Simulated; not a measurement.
The cost of calculations on CuBr2F2

CuBr2F2 has 5 atoms, and is taken here with a charge of −2 and with spin multiplicity 2. A run at the RPA@PBE/def2-TZVPD level (242 basis functions) needed 19 s, on 4 threads of an Arm Neoverse V1, building on an earlier run. Every run below took under five minutes.

Neighbour distances: Cu–Br 2.61 Å, Cu–F 1.85 to 1.86 Å. Single points, computed with an electronic-structure code. Settings: unrestricted; no search from other starts. Each run used 4 threads of an Arm Neoverse V1.

Method     Basis                       Energy (hartree)  Correlation energy (hartree)  Wall time  Notes
LDA        def2-TZVPD (242 functions)  −6977.63146       –                             5.0 s      started from an earlier run
PBE-D4     def2-TZVPD (242 functions)  −6987.57695       –                             9.5 s      started from an earlier run
r²SCAN-D4  def2-TZVPD (242 functions)  −6988.66348       –                             24 s       started from an earlier run; also forces
HF         6-31G (99 functions)        −6981.83111       –                             3.5 s
B3LYP-D4   6-31G (99 functions)        −6987.73977       –                             9.0 s
PBE0-D4    def2-TZVPD (242 functions)  −6987.74971       –                             87 s       started from an earlier run
ωB97M-V    def2-TZVPD (242 functions)  −6988.35634       –                             56 s       started from an earlier run
PBE-QIDH   def2-TZVPD (242 functions)  −6986.82393       –                             39 s       29 frozen orbitals; started from an earlier run
MP2        def2-TZVPD (242 functions)  −6984.36082       −1.43244                      22 s       29 frozen orbitals; started from an earlier run
RPA@PBE    def2-TZVPD (242 functions)  −6984.89882       −2.15000                      19 s       29 frozen orbitals; started from an earlier run

At the same numerical settings on the same kind of machine, B3LYP-D4/6-31G took about 2.6 times as long as HF/6-31G. No ratio to HF/6-31G is drawn for the other higher levels, since the runs differ in settings. The highest filled level lies above zero in at least one run, where the extra charge is then held only by the finite basis.

The RPA@PBE/def2-TZVPD run was launched with:
    dft run in.yaml --threads 4 --pin off --events-out ev --progress --plain --max-ram 4787MiB

Each time is the wall time of a single run on a host shared with other jobs, which makes it rough. The times of the program are those of a development build of December 2026. The results hold for the settings shown, and need not be converged.
